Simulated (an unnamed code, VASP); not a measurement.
Timings for B16N15H: PBE, HSE06 and more

The system is a supercell of composition B16N15H with a charge of +2 per cell. A run at the HSE06 level (32 atoms, 1×1×1 shifted k mesh) needed 10 s in the unnamed code, on one NVIDIA H100 GPU and 2 threads of an AMD EPYC 7R13 (Zen 3), building on an earlier run.

Cell: 32 atoms, edges of 6.277 Å, angles of 109.5°, 5.95 Å³ per atom. Single points with forces, computed with the unnamed code. Settings: a 1×1×1 shifted k mesh; no spin polarisation. Each one ran with one NVIDIA H100 GPU and 2 threads of an AMD EPYC 7R13 (Zen 3).

Method  Basis                         Gap (eV)  Largest force (eV/Å)  Wall time  Notes
LDA     PAW (an earlier set), 420 eV  5.31      0.171                 9.1 s
PBE     PAW (an earlier set), 550 eV  5.42      0.015                 13 s
r²SCAN  PAW (an earlier set), 500 eV  6.01      0.117                 10 s
HSE06   PAW (an earlier set), 420 eV  7.00      0.193                 10 s       started from an earlier run; also populations and analysis of states

No ratio to PBE is drawn for r²SCAN or HSE06, since the runs differ in settings. From LDA to HSE06 the gap goes from 5.31 to 7.00 eV.

The cell is the same as above. Single points with forces and stress, computed with VASP 6.6.1. Settings: a 1×1×1 shifted k mesh; no spin polarisation; symmetry off. Each one ran with 1 MPI rank on an Intel Xeon.

Method  Basis                  Largest force (eV/Å)  Notes
PBE     PAW (B, H, N), 520 eV  0.016
r²SCAN  PAW (B, H, N), 580 eV  0.103
HSE06   PAW (B, H, N), 520 eV  0.155                 PRECFOCK = Fast

r²SCAN and HSE06 include a first step with PBE.

Each step of the HSE06 (VASP) run was launched with:
    mpirun -np 1 vasp_std > vasp.out

Each time is the wall time of a single run on a shared host, where other jobs can slow it. Other jobs may have used the GPU too. The unnamed code was a development build of December 2026, and later builds may differ in speed. Gaps lie between the cell's highest filled and lowest empty level on the k mesh. The 1×1×1 mesh is coarse, and a denser one would cost more. Results belong to these settings; their convergence is not shown here.
